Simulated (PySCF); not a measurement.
# Timings for C2H4FO4S: BP86 and PBE0

C2H4FO4S (SMILES O=S(=O)([O-])COCF) has 12 atoms, and is taken here with a charge of −1 and with spin multiplicity 1. An NMR calculation at the PBE0/cc-pVDZ level (136 basis functions) needed 16 s in PySCF, on 1 thread of an Arm Neoverse V2. Every run below took under a minute.

Neighbour distances include: S–O 1.46 Å, C–S 1.86 Å, C–F 1.40 Å, C–O 1.36 to 1.41 Å. NMR calculations, run with PySCF 2.14.0 (with in-house routines). Settings: density fitting.

| Method | Basis | Mean C shielding (ppm) | Mean H shielding (ppm) | HOMO–LUMO gap (eV) | Wall time | Hardware |
| --- | --- | --- | --- | --- | --- | --- |
| BP86 | IGLO-II (213 functions) | 84.8 | 26.43 | 5.77 | 33 s | 1 thread, Arm Neoverse V1 |
| PBE0 | cc-pVDZ (136 functions) | 106.8 | 26.61 | 8.25 | 16 s | 1 thread, Arm Neoverse V2 |

No cost ratio is given, since the runs differ in hardware and settings.

Each time is the wall time of a single run on a shared host, where other jobs can slow it. Results belong to these settings; their convergence is not shown here.
